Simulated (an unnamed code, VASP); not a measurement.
# YAgS2: results and run times by method

The system is a crystal of composition YAgS2. A relaxation of cell and atoms at the r²SCAN+rVV10 level (8 atoms, 12×12×2 k mesh) finished in 74 s in the unnamed code, on 2 threads of an AMD EPYC 7R13 (Zen 3).

Starting cell: 8 atoms, space group P6_3/mmc, edges of 3.844, 3.844 and 12.811 Å, angles of 90°, 90° and 120°, 20.49 Å³ per atom. Relaxation of cell and atoms, run with the unnamed code. Settings: plane waves to 500 eV with PAW; a 12×12×2 k mesh; no spin polarisation. r²SCAN+rVV10 took 74 s on 2 threads of an AMD EPYC 7R13 (Zen 3). Result: relaxed volume 21.20 Å³/atom, gap 1.55 eV.

Another cell: 16 atoms, space group P1, edges of 3.853, 7.709 and 13.769 Å, angles of 90.9°, 91.3° and 120.1°, 22.09 Å³ per atom. Single point with forces and stress, run with VASP 6.6.1. Settings: plane waves to 500 eV with PAW (Ag, S, Y_sv); a 6×6×2 k mesh; no spin polarisation; PBEsol. Result: gap 0.96 eV, pressure 0.0 GPa, largest force 0.013 eV/Å.

The r²SCAN+rVV10 run was launched with `dft run input.yaml --threads 2 --pin off --max-ram 29491MiB --backend cpu --events-out ev --progress --plain --runs-dir out`.

Each time is the wall time of a single run on a host shared with other jobs, which makes it rough. The unnamed code was a development build of December 2026, and later builds may differ in speed. Gaps are read on the k mesh, which can miss the band edges. The results hold for the settings shown, and need not be converged.
